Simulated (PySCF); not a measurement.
# C4H8OS at 2 levels of theory: results, times and hardware

C4H8OS (SMILES O=S1CCCC1) has 14 atoms, and is taken here as neutral and with spin multiplicity 1. An NMR calculation at the HSE06/pcSseg-1 level (149 basis functions) took 27 s in PySCF, on 1 thread of an Intel Xeon Platinum 8559C (Emerald Rapids). Every run below took under a minute.

Neighbour distances: S–O 1.51 Å, C–S 1.86 to 1.88 Å, C–C 1.52 to 1.54 Å, C–H 1.10 Å. NMR calculations, computed with PySCF 2.14.0 (with in-house routines). Settings: pcSseg-1 (149 functions); density fitting. Hardware for each run: 1 thread of an Intel Xeon Platinum 8559C (Emerald Rapids).

| Method | Mean C shielding (ppm) | Mean H shielding (ppm) | HOMO–LUMO gap (eV) | Wall time |
| --- | --- | --- | --- | --- |
| PBE | 131.6 | 28.85 | 4.81 | 22 s |
| HSE06 | 137.3 | 28.97 | 6.37 | 27 s |

With matching settings and hardware, HSE06 took about 1.2 times as long as PBE.

Times are wall-clock times, each measured once on a host shared with other jobs, which makes it rough. Results belong to these settings; their convergence is not shown here.
